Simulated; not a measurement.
# Timings for BSiH4I: ωB97 and PBE-QIDH

BSiH4I has 7 atoms, and is taken here with a charge of +1 and with spin multiplicity 2. A run at the PBE-QIDH/def2-mTZVP level (89 basis functions) finished in 4.0 s, on 2 threads of an Arm Neoverse V2. Every run below took under a minute.

Neighbour distances: B–I 2.11 Å, B–Si 2.01 Å, Si–H 1.49 Å, B–H 1.19 Å. Single points, run with an electronic-structure code. Settings: unrestricted; core potential. Each one ran with 2 threads of an Arm Neoverse V2.

| Method | Basis | Energy (hartree) | Wall time | Notes |
| --- | --- | --- | --- | --- |
| ωB97 | def2-TZVPD (175 functions) | −614.13963 | 12 s | also forces |
| PBE-QIDH | def2-mTZVP (89 functions) | −613.46293 | 4.0 s | 10 frozen orbitals |

No cost ratio is given, since the runs differ in settings.

The PBE-QIDH/def2-mTZVP run was launched with `dft run in.yaml --threads 2 --pin off --events-out ev --progress --plain --max-ram 4352MiB`.

Times are wall-clock times, each measured once on a shared host, where other jobs can slow it. The program was a development build of December 2026, and later builds may differ in speed. Unless noted, its times include a search for a lower state from other starts. The results hold for the settings shown, and need not be converged.
